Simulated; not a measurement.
# C5H11BS at 2 levels of theory: results, times and hardware

C5H11BS (SMILES BC1CCCCS1) has 18 atoms, and is taken here as neutral and with spin multiplicity 1. A run at the r²SCAN-D4/def2-SVP level (157 basis functions) needed 2.2 s, on 4 threads of an Arm Neoverse V1. Every run below took under ten seconds.

Neighbour distances include: C–S 1.84 to 1.86 Å, C–C 1.53 to 1.54 Å, B–C 1.57 Å, C–H 1.09 Å. Single points, computed with an electronic-structure code. Each one ran with 4 threads of an Arm Neoverse V1.

| Method | Basis | Energy (hartree) | Wall time | Notes |
| --- | --- | --- | --- | --- |
| r²SCAN-D4 | def2-SVP (157 functions) | −619.70884 | 2.2 s | no search from other starts |
| HF | STO-3G (50 functions) | −611.00250 | 0.22 s |  |

No cost ratio is given, since the runs differ in settings.

The r²SCAN-D4/def2-SVP run was launched with `dft run input.yaml --threads 4 --pin off --max-ram 7830MiB --events-out events.jsonl --progress --plain --runs-dir runs`.

Times are wall-clock times, each measured once on a shared host, where other jobs can slow it. The times of the program are those of a development build of December 2026. Unless noted, its times include a search for a lower state from other starts. Results belong to these settings; their convergence is not shown here.
